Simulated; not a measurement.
# CH7AlBNSi at 11 levels of theory: results, times and hardware

CH7AlBNSi has 12 atoms, and is taken here as neutral and with spin multiplicity 1. A run at the CCSD(T)/def2-TZVPP level (275 basis functions) took 2.4 min, on 4 threads of an Arm Neoverse V1. Every run below took under five minutes.

Neighbour distances include: Al–Si 2.39 Å, Al–N 1.84 Å, B–Si 2.05 Å, Al–B 2.53 Å. Single points, computed with an electronic-structure code. Each run used 4 threads of an Arm Neoverse V1.

| Method | Basis | Energy (hartree) | Correlation energy (hartree) | HOMO–LUMO gap (eV) | Dipole (D) | Wall time | Notes |
| --- | --- | --- | --- | --- | --- | --- | --- |
| BLYP-D4 | def2-TZVPP (275 functions) | −653.88783 | – | 3.24 | – | 2.7 s |  |
| revPBE-D4 | def2-TZVPP (275 functions) | −653.80482 | – | 3.28 | – | 2.7 s |  |
| B97M-V | def2-TZVPP (275 functions) | −653.80247 | – | 3.59 | – | 12 s |  |
| r²SCAN-D4 | def2-TZVPP (275 functions) | −653.79988 | – | 3.67 | 1.88 | 6.0 s | also forces |
| CAM-B3LYP-D4 | def2-TZVPP (275 functions) | −653.87645 | – | 7.19 | – | 4.3 s |  |
| HSE06-D4 | def2-TZVPP (275 functions) | −653.52747 | – | 4.24 | – | 4.0 s |  |
| PBE0-D4 | def2-TZVPP (275 functions) | −653.54812 | – | 4.99 | – | 3.6 s |  |
| PBE-QIDH | def2-TZVPP (275 functions) | −653.34586 | – | – | – | 7.0 s | 13 frozen orbitals |
| MP2 | def2-QZVPP (521 functions) | −652.75673 | −0.72368 | – | – | 27 s | 13 frozen orbitals |
| RPA@PBE | def2-TZVPP (275 functions) | −653.14711 | −1.19654 | – | – | 6.5 s | 13 frozen orbitals |
| CCSD(T) | def2-TZVPP (275 functions) | −652.77530 | −0.76352 | – | – | 2.4 min | 13 frozen orbitals |

On like hardware and at like settings, PBE-QIDH/def2-TZVPP took about 2.6 times as long as BLYP-D4/def2-TZVPP, RPA@PBE/def2-TZVPP about 2.4 times and CCSD(T)/def2-TZVPP about 54 times. No ratio to BLYP-D4/def2-TZVPP is drawn for r²SCAN-D4/def2-TZVPP or MP2/def2-QZVPP, since the runs differ in settings.

The CCSD(T)/def2-TZVPP run was launched with `dft run in.yaml --threads 4 --pin off --events-out ev --progress --plain --max-ram 10444MiB`.

Each time is the wall time of a single run on a host shared with other jobs, which makes it rough. The program was a development build of December 2026, and later builds may differ in speed. Unless noted, its times include a search for a lower state from other starts. Results belong to these settings; their convergence is not shown here.
